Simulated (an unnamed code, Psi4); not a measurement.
# C2HClO: results and run times by method

C2HClO has 5 atoms, and is taken here with a charge of +1 and with spin multiplicity 2. A run at the B97-2-D3(BJ)+ATM/6-311++G(3df,3pd) level (182 basis functions) took 16 s in Psi4, on 1 thread of an Intel Xeon 6975P-C (Granite Rapids).

Neighbour distances: C–Cl 1.75 Å, C–O 1.16 Å, C–C 1.30 Å, C–H 1.07 Å. Single point, run with the unnamed code. Settings: 3-21G (42 functions); restricted open-shell; density fitting; scalar-relativistic; CCSD (8 frozen orbitals). Result: energy −608.86318 hartree, correlation energy −0.36635 hartree.

The geometry is the same as above. Single point with forces, run with Psi4 1.11. Settings: 6-311++G(3df,3pd) (182 functions); unrestricted; density fitting. B97-2-D3(BJ)+ATM took 16 s on 1 thread of an Intel Xeon 6975P-C (Granite Rapids). Result: energy −611.90479 hartree.

The B97-2-D3(BJ)+ATM/6-311++G(3df,3pd) run was launched with `psi4 -n 1 input.inp input.out`.

Times are wall-clock times, each measured once on a shared host, where other jobs can slow it. The results hold for the settings shown, and need not be converged.
